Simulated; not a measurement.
How long does PBE0 take for C2H6BeS?

C2H6BeS has 10 atoms, and is taken here with a charge of −1 and with spin multiplicity 2. A run at the PBE0-D4/def2-TZVPD level (196 basis functions) needed 6.5 s, on 4 threads of an Intel Xeon 6975P-C (Granite Rapids), building on an earlier run. Every run below took under a minute.

Neighbour distances: C–S 1.83 Å, Be–S 1.91 Å, Be–C 1.67 Å, C–H 1.10 to 1.11 Å. Single points, run with an electronic-structure code. Settings: def2-TZVPD (196 functions); unrestricted; no search from other starts; started from an earlier run. Each one ran with 4 threads of an Intel Xeon 6975P-C (Granite Rapids).

Method     Energy (hartree)  Wall time
PBE-D4     −492.51119        5.5 s
r²SCAN-D4  −492.73330        11 s
PBE0-D4    −492.56057        6.5 s

No ratio to PBE-D4 is drawn for r²SCAN-D4 or PBE0-D4, because of a start from an earlier run. The highest filled level lies above zero in at least one run, where the extra charge is then held only by the finite basis.

The PBE0-D4 run was launched with:
    dft run in.yaml --threads 4 --pin off --events-out ev --progress --plain --max-ram 3916MiB

Each time is the wall time of a single run on a host shared with other jobs, which makes it rough. The times of the program are those of a development build of December 2026. The results hold for the settings shown, and need not be converged.
